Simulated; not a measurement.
How long does CCSD(T) take for C3H4F4O?

C3H4F4O (SMILES CC(F)OC(F)(F)F) has 12 atoms, and is taken here as neutral and with spin multiplicity 1. A run at the CCSD(T)/def2-SVP level (132 basis functions) took 33 s, on 4 threads of an Arm Neoverse V1. Every run below took under a minute.

Neighbour distances: C–F 1.32 to 1.36 Å, C–O 1.35 to 1.41 Å, C–C 1.50 Å, C–H 1.10 Å. Single points, computed with an electronic-structure code. Hardware for each run: 4 threads of an Arm Neoverse V1.

Method   Basis                       Energy (hartree)  Correlation energy (hartree)  Wall time  Notes
MP2      def2-TZVPP (304 functions)  −590.54735        −1.71438                      6.9 s      8 frozen orbitals
CCSD(T)  def2-SVP (132 functions)    −589.49742        −1.38498                      33 s       8 frozen orbitals

No ratio is drawn from the two times, since the runs differ in settings.

Another geometry was used too. Neighbour distances: C–F 1.33 to 1.37 Å, C–O 1.33 to 1.41 Å, C–C 1.51 Å, C–H 1.08 to 1.10 Å. Single point, computed with an electronic-structure code. Settings: def2-SVP (132 functions); no search from other starts. r²SCAN-D4 took 1.8 s on 4 threads of an Arm Neoverse V1. Result: energy −590.62281 hartree.

The CCSD(T)/def2-SVP run was launched with:
    dft run input.yaml --threads 4 --pin off --max-ram 7830MiB --events-out events.jsonl --progress --plain --runs-dir runs

Times are wall-clock times, each measured once on a host shared with other jobs, which makes it rough. The times of the program are those of a development build of December 2026. Unless noted, its times include a search for a lower state from other starts. The results hold for the settings shown, and need not be converged.
